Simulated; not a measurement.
W2H2: results and run times by method

W2H2 has 4 atoms, and is taken here with a charge of +1 and with spin multiplicity 4, which need not be its ground state. A run at the CCSD(T)/def2-TZVPP level (140 basis functions) took 56 s, on 4 threads of an Intel Xeon Platinum 8488C (Sapphire Rapids), building on an earlier run.

Neighbour distances: W–W 2.23 Å, W–H 1.70 Å. Single points, computed with an electronic-structure code. Settings: unrestricted; no search from other starts; core potential; started from an earlier run. Hardware for each run: 4 threads of an Intel Xeon Platinum 8488C (Sapphire Rapids).

Method        Basis                       Energy (hartree)  Correlation energy (hartree)  Wall time  Notes
BLYP-D4       def2-TZVP (92 functions)    −134.94384        –                             1.2 s
PBE-D4        def2-TZVP (92 functions)    −135.04039        –                             1.0 s
r²SCAN-D4     def2-TZVP (92 functions)    −135.01628        –                             3.4 s
CAM-B3LYP-D4  def2-TZVP (92 functions)    −134.80419        –                             5.5 s
r²SCANh-D4    def2-TZVP (92 functions)    −134.96216        –                             4.1 s
ωB97M-V       def2-TZVP (92 functions)    −134.71158        –                             48 s
B2PLYP        def2-TZVP (92 functions)    −134.65227        –                             3.5 s      no frozen orbitals
MP2           def2-TZVP (92 functions)    −134.17726        −0.64659                      0.75 s     no frozen orbitals
RPA@PBE       def2-TZVP (92 functions)    −134.49266        −1.05632                      1.5 s      no frozen orbitals
CCSD(T)       def2-TZVPP (140 functions)  −134.41358        −0.87705                      56 s       no frozen orbitals

No ratio to PBE-D4/def2-TZVP is drawn for the higher levels, because of different settings or a start from an earlier run. ⟨S²⟩ of the unrestricted determinant reaches 4.98, against 3.75 for a pure spin state. The T1 diagnostic reaches 0.094, so coupled cluster is less dependable here than usual.

The CCSD(T)/def2-TZVPP run was launched with:
    dft run in.yaml --threads 4 --pin off --events-out ev --progress --plain --max-ram 3916MiB

Each time is the wall time of a single run on a host shared with other jobs, which makes it rough. The program was a development build of December 2026, and later builds may differ in speed. Results belong to these settings; their convergence is not shown here.
